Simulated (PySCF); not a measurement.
# Timings for C5H4ClFO: BHandHLYP and PBE0

C5H4ClFO (SMILES CC(=CF)C(Cl)=C=O) has 12 atoms, and is taken here as neutral and with spin multiplicity 1. An NMR calculation at the PBE0/pcSseg-1 level (163 basis functions) finished in 25 s in PySCF, on 1 thread of an Arm Neoverse V1.

Neighbour distances include: C–Cl 1.76 Å, C–F 1.34 Å, C–O 1.16 Å, C–C 1.31 to 1.50 Å. NMR calculations with field gradients and fields on a grid, run with PySCF 2.14.0 (with in-house routines). Settings: density fitting. Hardware for each run: 1 thread of an Arm Neoverse V1.

| Method | Basis | Mean C shielding (ppm) | Mean H shielding (ppm) | HOMO–LUMO gap (eV) | Wall time | Notes |
| --- | --- | --- | --- | --- | --- | --- |
| BHandHLYP | Sadlej pVTZ (236 functions) | 86.2 | 28.86 | 6.40 | 52 s |  |
| PBE0 | pcSseg-1 (163 functions) | 73.0 | 28.59 | 4.13 | 25 s | also a triplet excitation |

No ratio is drawn from the two times, since the runs differ in settings.

Each time is the wall time of a single run on a host shared with other jobs, which makes it rough. The results hold for the settings shown, and need not be converged.
